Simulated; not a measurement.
# Timings for BSiP: PBE, CCSD(T) and more

BSiP has 3 atoms, and is taken here with a charge of +1 and with spin multiplicity 4, which need not be its ground state. A run at the CCSD(T)/def2-QZVPP level (197 basis functions) finished in 4.2 min, on 4 threads of an Arm Neoverse V2.

Neighbour distances: Si–P 2.01 Å, B–Si 1.86 Å. Single points, run with an electronic-structure code.

| Method | Basis | Energy (hartree) | Correlation energy (hartree) | Wall time | Hardware | Notes |
| --- | --- | --- | --- | --- | --- | --- |
| LDA | cc-pVDZ (50 functions) | −652.44575 | – | 3.6 s | 1 thread, Arm Neoverse V1 | unrestricted |
| PBE | cc-pVDZ (50 functions) | −654.81625 | – | 9.5 s | 1 thread, Arm Neoverse V1 | unrestricted |
| r²SCAN | cc-pVDZ (50 functions) | −655.09204 | – | 17 s | 1 thread, Arm Neoverse V1 | unrestricted |
| HF | cc-pVDZ (50 functions) | −653.89093 | – | 3.0 s | 1 thread, Arm Neoverse V1 | unrestricted |
| B3LYP | cc-pVDZ (50 functions) | −655.18922 | – | 9.0 s | 1 thread, Arm Neoverse V1 | unrestricted |
| PBE0 | cc-pVDZ (50 functions) | −654.86877 | – | 3.6 s | 1 thread, Arm Neoverse V1 | unrestricted |
| ωB97M-V | cc-pVDZ (50 functions) | −655.09840 | – | 23 s | 1 thread, Arm Neoverse V1 | unrestricted |
| B2PLYP | cc-pVDZ (50 functions) | −654.86889 | – | 11 s | 1 thread, Arm Neoverse V1 | 11 frozen orbitals; unrestricted |
| MP2 | cc-pVDZ (50 functions) | −654.08843 | −0.21018 | 3.8 s | 1 thread, Arm Neoverse V1 | no frozen orbitals; restricted open-shell; also forces |
| RPA@PBE | cc-pVDZ (50 functions) | −654.24582 | −0.39740 | 14 s | 1 thread, Arm Neoverse V1 | 11 frozen orbitals; unrestricted |
| SC-NEVPT2(5,6) | cc-pVDZ (50 functions) | −654.08364 | – | 9.0 s | 1 thread, Arm Neoverse V1 | frozen core; restricted open-shell |
| CCSD(T) | cc-pVDZ (50 functions) | −654.12589 | −0.23535 | 21 s | 1 thread, Arm Neoverse V1 | 11 frozen orbitals; unrestricted |
| CCSD(T) | def2-TZVPP (115 functions) | −654.19462 | −0.28411 | 28 s | 1 × NVIDIA H100 + 2 threads, AMD EPYC 7R13 (Zen 3) | 11 frozen orbitals; unrestricted |
| CCSD(T) | def2-QZVPP (197 functions) | −654.22824 | −0.29939 | 4.2 min | 4 threads, Arm Neoverse V2 | 11 frozen orbitals; unrestricted |

No ratio to PBE/cc-pVDZ is drawn for the higher levels, because of different hardware or settings or searches for a lower state. ⟨S²⟩ of the unrestricted determinant reaches 4.36, against 3.75 for a pure spin state. The T1 diagnostic reaches 0.074, so coupled cluster is less dependable here than usual.

The CCSD(T)/def2-QZVPP run was launched with `dft run in.yaml --threads 4 --pin off --events-out ev --progress --plain --max-ram 9574MiB`.

Each time is the wall time of a single run on a shared host, where other jobs can slow it. Other jobs may have used the GPU too. The program was a development build of December 2026, and later builds may differ in speed. Unless noted, its times include a search for a lower state from other starts. Results belong to these settings; their convergence is not shown here.
